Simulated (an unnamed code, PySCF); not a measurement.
C7H6FN at 6 levels of theory: results, times and hardware

C7H6FN (SMILES C=Cc1ncccc1F) has 15 atoms, and is taken here as neutral and with spin multiplicity 1. A run at the CCSD(T)/def2-SVP level (156 basis functions) took 4.0 min in the unnamed code, on 2 threads of an AMD EPYC (Zen 3).

Neighbour distances: C–F 1.35 Å, C–N 1.32 to 1.33 Å, C–C 1.33 to 1.46 Å, C–H 1.08 Å. NMR calculations, computed with PySCF 2.14.0 (with in-house routines). Settings: density fitting. Each run used 1 thread of an Intel Xeon 6975P-C (Granite Rapids).

Method  Basis                     Mean C shielding (ppm)  Mean H shielding (ppm)  HOMO–LUMO gap (eV)  Notes
BLYP    IGLO-II (234 functions)   41.8                    25.15                   3.53                also field gradients and a triplet excitation
KT3     pcSseg-1 (183 functions)  55.6                    24.72                   3.60
PBE0    pcSseg-1 (183 functions)  45.9                    24.31                   5.36                also fields on a grid

No ratio to BLYP/IGLO-II is drawn for PBE0/pcSseg-1, since the runs differ in settings.

Another geometry was used too. Neighbour distances: C–F 1.34 Å, C–N 1.33 to 1.34 Å, C–C 1.34 to 1.47 Å, C–H 1.09 to 1.10 Å. Single points, computed with the unnamed code. Each run used 2 threads of an AMD EPYC (Zen 3).

Method   Basis                       Energy (hartree)  Correlation energy (hartree)  Wall time  Notes
MP2      def2-TZVPP (363 functions)  −424.12638        −1.53870                      65 s       9 frozen orbitals
CCSD(T)  def2-SVP (156 functions)    −423.45273        −1.34554                      4.0 min    9 frozen orbitals

No cost ratio is given, since the runs differ in settings.

Neighbour distances: C–F 1.35 Å, C–N 1.32 to 1.33 Å, C–C 1.33 to 1.46 Å, C–H 1.08 Å. Single point, computed with the unnamed code. Settings: def2-SVP (156 functions); no search from other starts. r²SCAN-D4 took 8.1 s on 2 threads of an AMD EPYC (Zen 3). Result: energy −424.37795 hartree, HOMO–LUMO gap 3.84 eV.

The CCSD(T)/def2-SVP run was launched with:
    dft run input.yaml --threads 2 --pin off --max-ram 5220MiB --events-out events.jsonl --progress --plain --runs-dir runs

Times are wall-clock times, each measured once on a host shared with other jobs, which makes it rough. The times of the unnamed code are those of a development build of December 2026. Unless noted, its times include a search for a lower state from other starts. The results hold for the settings shown, and need not be converged.
